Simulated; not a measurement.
# The cost of calculations on C2H3FSi2

C2H3FSi2 (SMILES C1=C[Si]#[Si]1.F) has 8 atoms, and is taken here as neutral and with spin multiplicity 1. A run at the r²SCAN-D4/def2-SVP level (93 basis functions) finished in 3.3 s, on 1 thread of an Arm Neoverse V2.

Neighbour distances include: Si–Si 2.37 Å, Si–C 1.89 to 1.90 Å, C–C 1.38 Å, F–H 1.04 Å. No bond of normal length joins C2H2Si2 and HF, which come within 1.48 Å. Single points, computed with an electronic-structure code. Each run used 1 thread of an Arm Neoverse V2.

| Method | Basis | Energy (hartree) | Wall time | Notes |
| --- | --- | --- | --- | --- |
| r²SCAN-D4 | def2-SVP (93 functions) | −756.23460 | 3.3 s | no search from other starts |
| HF | STO-3G (36 functions) | −745.56057 | 0.24 s |  |

No cost ratio is given, since the runs differ in settings.

The r²SCAN-D4/def2-SVP run was launched with `dft run input.yaml --threads 1 --pin off --max-ram 2610MiB --events-out events.jsonl --progress --plain --runs-dir runs`.

Times are wall-clock times, each measured once on a shared host, where other jobs can slow it. The program was a development build of December 2026, and later builds may differ in speed. Unless noted, its times include a search for a lower state from other starts. The results hold for the settings shown, and need not be converged.
